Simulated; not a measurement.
# Timings for VFe: PBEsol and r²SCAN

The system is a crystal of composition VFe. A relaxation of cell and atoms at the r²SCAN level (2 atoms, 14×14×14 k mesh) needed 56 s, on 1 thread of an Intel Xeon 6975P-C (Granite Rapids).

Starting cell: 2 atoms, space group Pm-3m, edges of 2.929 Å, angles of 90°, 12.56 Å³ per atom. Relaxation of cell and atoms, run with an electronic-structure code. Further output: populations. Settings: plane waves to 500 eV with PAW; a 14×14×14 k mesh; spin-polarised. r²SCAN took 56 s on 1 thread of an Intel Xeon 6975P-C (Granite Rapids). Result: relaxed volume 12.70 Å³/atom, no gap, net moment 0.80 μB.

Starting cell: 2 atoms, space group Pm-3m, edges of 2.837 Å, angles of 90°, 11.42 Å³ per atom. Relaxation of cell and atoms, computed with an electronic-structure code. Further output: populations. Settings: plane waves to 420 eV with PAW; a 14×14×14 k mesh; spin-polarised. PBEsol took 32 s on 1 thread of an AMD EPYC 7R43 (Zen 3). Result: relaxed volume 11.44 Å³/atom, no gap, net moment 0.77 μB.

The r²SCAN run was launched with `dft run input.yaml --threads 1 --pin off --max-ram 2560MiB --backend cpu --events-out ev --progress --plain --runs-dir out`.

Times are wall-clock times, each measured once on a host shared with other jobs, which makes it rough. The program was a development build of December 2026, and later builds may differ in speed. With spin, its times can include a search for a lower state. Some runs may not have reached the lowest state. The results hold for the settings shown, and need not be converged.
